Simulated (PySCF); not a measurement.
[The picture that belongs here is missing.]

H₄O₂, SMILES `O.O`. Density of the complex less the densities of the two fragments at the same geometry, ±0.008 e/Å³ (green: gain, purple: loss). Fragment A: H2O (atoms 1–3); fragment B: H2O.

Level of theory: PBE0/def2-TZVP (PySCF), at a geometry from GFN2-xTB.

How is the density rearranged on binding?

Hirshfeld charges show 0.024 e passing from B to A. O1 gains most density (−0.028 e in charge) and H3 loses most (+0.014 e); 0.08 e is displaced in all, which induces a dipole of 0.63 D.

What is the interaction energy, and which contacts carry it?

The counterpoise-corrected interaction energy of the frozen fragments is −5.3 kcal/mol without dispersion correction and −5.7 kcal/mol with D3(BJ). Contacts: H3···O4, hydrogen bond, 1.88 Å, ρ = 0.029 a.u.

Command: `OMP_NUM_THREADS=1 python input.py`. 38 s on 1 thread of Intel(R) Xeon(R) Processor @ 2.30GHz (shared host), peak memory 0.38 GiB
